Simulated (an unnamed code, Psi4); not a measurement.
# BH2SO: results and run times by method

BH2SO has 5 atoms, and is taken here with a charge of +1 and with spin multiplicity 1. A run at the CCSD(T)/aug-cc-pVDZ level (91 basis functions) needed 11 s in the unnamed code, on 1 thread of an Arm Neoverse V2.

Neighbour distances: B–S 1.79 Å, B–O 1.33 Å, S–H 1.36 Å, O–H 0.97 Å. Single points, run with the unnamed code.

| Method | Basis | Energy (hartree) | Correlation energy (hartree) | Wall time | Hardware | Notes |
| --- | --- | --- | --- | --- | --- | --- |
| PBE | STO-3G (21 functions) | −493.15219 | – | 1.2 s | 1 thread, Arm Neoverse V1 |  |
| SVWN5 | STO-3G (21 functions) | −491.22043 | – | 0.76 s | 1 thread, Arm Neoverse V1 |  |
| r²SCAN | STO-3G (21 functions) | −493.39575 | – | 2.8 s | 1 thread, Arm Neoverse V1 |  |
| HF | STO-3G (21 functions) | −492.32814 | – | 0.12 s | 1 thread, Arm Neoverse V1 |  |
| B3LYP | STO-3G (21 functions) | −493.44796 | – | 1.2 s | 1 thread, Arm Neoverse V1 |  |
| HSE06 | STO-3G (21 functions) | −493.20502 | – | 1.4 s | 1 thread, Arm Neoverse V1 |  |
| PBE0 | STO-3G (21 functions) | −493.21654 | – | 1.1 s | 1 thread, Arm Neoverse V1 |  |
| B2PLYP | STO-3G (21 functions) | −493.15638 | – | 1.6 s | 1 thread, Arm Neoverse V1 | 7 frozen orbitals |
| MP2 | STO-3G (21 functions) | −492.45016 | −0.12202 | 0.14 s | 1 thread, Arm Neoverse V1 | 7 frozen orbitals |
| RPA@PBE | STO-3G (21 functions) | −492.55881 | −0.25800 | 1.8 s | 1 thread, Arm Neoverse V1 | 7 frozen orbitals |
| CCSD(T) | STO-3G (21 functions) | −492.48204 | −0.15391 | 0.20 s | 1 thread, Arm Neoverse V1 | 7 frozen orbitals |
| CCSD(T) | aug-cc-pVDZ (91 functions) | −498.41892 | −0.43992 | 11 s | 1 thread, Arm Neoverse V2 | 7 frozen orbitals |
| CCSDT | STO-3G (21 functions) | −492.48317 | −0.15503 | 0.48 s | 1 thread, Arm Neoverse V1 | 7 frozen orbitals |
| CCSDT(Q) | STO-3G (21 functions) | −492.48316 | −0.15503 | 0.52 s | 1 thread, Arm Neoverse V1 | 7 frozen orbitals |
| CCSDTQ | STO-3G (21 functions) | −492.48295 | −0.15482 | 11 s | 1 thread, Arm Neoverse V1 | 7 frozen orbitals |
| full CI | STO-3G (21 functions) | −492.48276 | – | 77 s | 1 thread, Arm Neoverse V1 | 7 frozen orbitals |

At the same numerical settings on the same kind of machine, PBE0/STO-3G took about 0.41 times as long as r²SCAN/STO-3G, B2PLYP/STO-3G about 0.57 times and full CI/STO-3G about 28 times. A ratio under one can come from fewer iterations or a quieter host. No ratio to r²SCAN/STO-3G is drawn for some of the others, because of different hardware or settings, searches for a lower state or a very short run. CCSDTQ/STO-3G lies 0.91 millihartree below CCSD(T)/STO-3G.

The geometry is the same as above. Single points, run with Psi4 1.11. Settings: aug-cc-pVDZ (91 functions).

| Method | Energy (hartree) | Correlation energy (hartree) | HOMO–LUMO gap (eV) | Notes |
| --- | --- | --- | --- | --- |
| HF | −497.97900 | – | 10.51 |  |
| MP2 | −498.37869 | −0.39969 | – | 7 frozen orbitals |
| MP3 | −498.39785 | −0.41885 | – | 7 frozen orbitals |
| CCSD | −498.40351 | −0.42451 | – | 7 frozen orbitals |

MP2 gives 94 % of the correlation energy of CCSD.

The CCSD(T)/aug-cc-pVDZ run was launched with `dft run in.yaml --threads 1 --pin off --max-ram 2610MiB --events-out events.jsonl --progress --plain --runs-dir runs`.

Times are wall-clock times, each measured once on a host shared with other jobs, which makes it rough. The times of the unnamed code are those of a development build of December 2026. Unless noted, its times include a search for a lower state from other starts. Results belong to these settings; their convergence is not shown here.
